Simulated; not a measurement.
AlBH2 at 15 levels of theory: results, times and hardware

AlBH2 has 4 atoms, and is taken here with a charge of +1 and with spin multiplicity 4, which need not be its ground state. A run at the CCSD(T)/def2-QZVPP level (187 basis functions) finished in 75 s, on 4 threads of an Arm Neoverse V2. Every run below took under five minutes.

Neighbour distances: Al–B 2.08 Å, Al–H 1.58 Å. Single points, computed with an electronic-structure code.

Method          Basis                       Energy (hartree)  Correlation energy (hartree)  Wall time  Hardware                                               Notes
BLYP            6-31G (26 functions)        −267.84444        –                             2.4 s      1 thread, Intel Xeon Platinum 8488C (Sapphire Rapids)  unrestricted
PBE             6-31G (26 functions)        −267.66763        –                             2.5 s      1 thread, Intel Xeon Platinum 8488C (Sapphire Rapids)  unrestricted
r²SCAN          6-31G (26 functions)        −267.80626        –                             3.9 s      1 thread, Intel Xeon Platinum 8488C (Sapphire Rapids)  unrestricted
HF              6-31G (26 functions)        −267.18196        –                             0.99 s     1 thread, Intel Xeon Platinum 8488C (Sapphire Rapids)  unrestricted
B3LYP           6-31G (26 functions)        −267.87223        –                             0.81 s     1 thread, Intel Xeon Platinum 8488C (Sapphire Rapids)  unrestricted
PBE0            6-31G (26 functions)        −267.69200        –                             0.72 s     1 thread, Intel Xeon Platinum 8488C (Sapphire Rapids)  unrestricted
ωB97M-V         6-31G (26 functions)        −267.79965        –                             3.3 s      1 thread, Intel Xeon Platinum 8488C (Sapphire Rapids)  unrestricted
B2PLYP          6-31G (26 functions)        −267.67498        –                             1.0 s      1 thread, Intel Xeon Platinum 8488C (Sapphire Rapids)  6 frozen orbitals; unrestricted
MP2             6-31G (26 functions)        −267.23496        −0.05300                      0.42 s     1 thread, Intel Xeon Platinum 8488C (Sapphire Rapids)  no frozen orbitals; unrestricted
RPA@PBE         6-31G (26 functions)        −267.33348        −0.17186                      3.5 s      1 thread, Intel Xeon Platinum 8488C (Sapphire Rapids)  6 frozen orbitals; unrestricted
SC-NEVPT2(7,8)  6-31G (26 functions)        −267.24842        –                             16 s       1 thread, Intel Xeon Platinum 8488C (Sapphire Rapids)  frozen core; restricted open-shell; also forces
CCSD(T)         6-31G (26 functions)        −267.26399        −0.08202                      1.3 s      1 thread, Intel Xeon Platinum 8488C (Sapphire Rapids)  6 frozen orbitals; unrestricted
CCSD(T)         cc-pVTZ (92 functions)      −267.38418        −0.13694                      29 s       1 × NVIDIA H100 + 2 threads, AMD EPYC 7R13 (Zen 3)     6 frozen orbitals; unrestricted; also forces
CCSD(T)         def2-QZVPP (187 functions)  −267.39566        −0.14244                      75 s       4 threads, Arm Neoverse V2                             6 frozen orbitals; unrestricted
CCSDT(Q)        6-31G (26 functions)        −267.26536        −0.08340                      3.2 s      1 thread, Intel Xeon Platinum 8488C (Sapphire Rapids)  6 frozen orbitals; unrestricted
CCSDTQ          6-31G (26 functions)        −267.26541        −0.08344                      22 s       1 thread, Intel Xeon Platinum 8488C (Sapphire Rapids)  6 frozen orbitals; unrestricted
full CI         6-31G (26 functions)        −267.26541        –                             29 s       1 thread, Intel Xeon Platinum 8488C (Sapphire Rapids)  6 frozen orbitals; restricted open-shell

No ratio to PBE/6-31G is drawn for the higher levels, because of different hardware or settings or searches for a lower state. CCSDTQ/6-31G lies 1.42 millihartree below CCSD(T)/6-31G.

The CCSD(T)/def2-QZVPP run was launched with:
    dft run in.yaml --threads 4 --pin off --events-out ev --progress --plain --max-ram 9574MiB

Each time is the wall time of a single run on a shared host, where other jobs can slow it. Other jobs may have used the GPU too. The program was a development build of December 2026, and later builds may differ in speed. Unless noted, its times include a search for a lower state from other starts. Results belong to these settings; their convergence is not shown here.
